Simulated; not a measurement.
# CuIn16O24: results and run times by method

The system is a supercell of composition CuIn16O24. A run at the HSE06 level (41 atoms, 1×1×1 shifted k mesh) needed 72 s, on one NVIDIA H100 GPU and 2 threads of an AMD EPYC 7R13 (Zen 3). Every run below took under five minutes.

Cell: 41 atoms, edges of 8.911 Å, angles of 109.5°, 13.28 Å³ per atom. Single points with forces, run with an electronic-structure code. Settings: spin-polarised; total moment held. Each one ran with one NVIDIA H100 GPU and 2 threads of an AMD EPYC 7R13 (Zen 3).
- LDA (plane waves to 420 eV with PAW; 1×1×1 shifted mesh): 11 s; gap 0.09 eV, largest force 0.255 eV/Å, net moment 1.00 μB
- PBE (plane waves to 420 eV with PAW; 2×2×2 shifted mesh): 9.1 s; no gap, largest force 0.377 eV/Å, net moment 1.00 μB
- r²SCAN (plane waves to 500 eV with PAW; 1×1×1 shifted mesh): 7.1 s; gap 0.22 eV, largest force 0.087 eV/Å, net moment 1.00 μB
- HSE06 (plane waves to 420 eV with PAW; 1×1×1 shifted mesh): 72 s; gap 0.66 eV, largest force 0.139 eV/Å, net moment 1.00 μB

No ratio to PBE is drawn for r²SCAN or HSE06, since the runs differ in settings. From LDA to HSE06 the gap goes from 0.09 to 0.66 eV. At one k point in this cell, the results of HSE06 may be off.

Each time is the wall time of a single run on a shared host, where other jobs can slow it. Other jobs may have used the GPU too. The times of the program are those of a development build of December 2026. With spin, its times can include a search for a lower state. Gaps lie between the cell's highest filled and lowest empty level on the k mesh. The 1×1×1 mesh is coarse, and a denser one would cost more. The results hold for the settings shown, and need not be converged.
